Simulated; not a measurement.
# The cost of calculations on C5H12B2

C5H12B2 has 19 atoms, and is taken here as neutral and with spin multiplicity 1. A run at the CCSD(T)/def2-SVP level (158 basis functions) took 1.7 min, on 2 threads of an Arm Neoverse V1.

Neighbour distances: C–C 1.53 to 1.54 Å, B–C 1.52 to 1.86 Å, C–H 1.11 to 1.19 Å, B–H 1.21 to 1.22 Å. Single points, run with an electronic-structure code. Each run used 2 threads of an Arm Neoverse V1.
- MP2 (def2-TZVPP, 385 functions; 7 frozen orbitals): 25 s; energy −246.80209 hartree, correlation energy −1.08241 hartree
- CCSD(T) (def2-SVP, 158 functions; 7 frozen orbitals): 1.7 min; energy −246.46815 hartree, correlation energy −1.00804 hartree

No ratio is drawn from the two times, since the runs differ in settings.

The CCSD(T)/def2-SVP run was launched with `dft run input.yaml --threads 2 --pin off --max-ram 5220MiB --events-out events.jsonl --progress --plain --runs-dir runs`.

Times are wall-clock times, each measured once on a shared host, where other jobs can slow it. The program was a development build of December 2026, and later builds may differ in speed. Unless noted, its times include a search for a lower state from other starts. Results belong to these settings; their convergence is not shown here.
